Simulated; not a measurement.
# Timings for Si2H3O2F: r²SCAN, MP2 and more

Si2H3O2F (SMILES O[Si]O[SiH2]F) has 8 atoms, and is taken here as neutral and with spin multiplicity 1. A run at the MP2/def2-TZVPP level (219 basis functions) took 5.1 s, on 1 thread of an Intel Xeon 6975P-C (Granite Rapids). Every run below took under ten seconds.

Neighbour distances: Si–F 1.64 Å, Si–O 1.64 to 1.70 Å, Si–H 1.48 Å, O–H 0.97 Å. Single points, computed with an electronic-structure code. Each one ran with 1 thread of an Intel Xeon 6975P-C (Granite Rapids).

| Method | Basis | Energy (hartree) | Correlation energy (hartree) | HOMO–LUMO gap (eV) | Dipole (D) | Wall time | Notes |
| --- | --- | --- | --- | --- | --- | --- | --- |
| PBE0 | def2-TZVPD (233 functions) | −830.89175 | – | 6.06 | 1.91 | 8.1 s | also forces |
| MP2 | def2-TZVPP (219 functions) | −830.04949 | −0.94318 | – | – | 5.1 s | 13 frozen orbitals |
| CCSD(T) | def2-SVP (93 functions) | −829.34038 | −0.77694 | – | – | 5.7 s | 13 frozen orbitals |

No ratio to PBE0/def2-TZVPD is drawn for MP2/def2-TZVPP or CCSD(T)/def2-SVP, since the runs differ in settings.

Another geometry was used too. Neighbour distances: Si–F 1.62 Å, Si–O 1.60 to 1.65 Å, Si–H 1.45 Å, O–H 0.96 Å. Single point, computed with an electronic-structure code. Settings: def2-SVP (93 functions); no search from other starts. r²SCAN-D4 took 1.4 s on 1 thread of an Intel Xeon 6975P-C (Granite Rapids). Result: energy −830.68485 hartree, HOMO–LUMO gap 4.45 eV.

The MP2/def2-TZVPP run was launched with `dft run input.yaml --threads 1 --pin off --max-ram 2610MiB --events-out events.jsonl --progress --plain --runs-dir runs`.

Each time is the wall time of a single run on a shared host, where other jobs can slow it. The times of the program are those of a development build of December 2026. Unless noted, its times include a search for a lower state from other starts. The results hold for the settings shown, and need not be converged.
